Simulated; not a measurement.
# The cost of calculations on C4H7BN2

C4H7BN2 (SMILES Bc1[nH]cnc1C) has 14 atoms, and is taken here as neutral and with spin multiplicity 1. A run at the CCSD(T)/def2-SVP level (133 basis functions) needed 20 s, on 2 threads of an Intel Xeon 6975P-C (Granite Rapids). Every run below took under a minute.

Neighbour distances include: C–N 1.32 to 1.39 Å, C–C 1.41 to 1.49 Å, B–C 1.51 Å, N–H 1.01 Å. Single points, computed with an electronic-structure code. Each one ran with 2 threads of an Intel Xeon 6975P-C (Granite Rapids).

| Method | Basis | Energy (hartree) | Correlation energy (hartree) | Wall time | Notes |
| --- | --- | --- | --- | --- | --- |
| MP2 | def2-TZVPP (315 functions) | −290.38114 | −1.14731 | 13 s | 7 frozen orbitals |
| CCSD(T) | def2-SVP (133 functions) | −289.93968 | −1.02681 | 20 s | 7 frozen orbitals |

No ratio is drawn from the two times, since the runs differ in settings.

Another geometry was used too. Neighbour distances include: C–N 1.31 to 1.39 Å, C–C 1.40 to 1.48 Å, B–C 1.51 Å, N–H 1.01 Å. Single point, run with an electronic-structure code. Settings: def2-SVP (133 functions); no search from other starts. r²SCAN-D4 took 1.8 s on 2 threads of an Intel Xeon 6975P-C (Granite Rapids). Result: energy −290.60407 hartree, HOMO–LUMO gap 3.81 eV.

The CCSD(T)/def2-SVP run was launched with `dft run input.yaml --threads 2 --pin off --max-ram 5220MiB --events-out events.jsonl --progress --plain --runs-dir runs`.

Each time is the wall time of a single run on a shared host, where other jobs can slow it. The times of the program are those of a development build of December 2026. Unless noted, its times include a search for a lower state from other starts. Results belong to these settings; their convergence is not shown here.
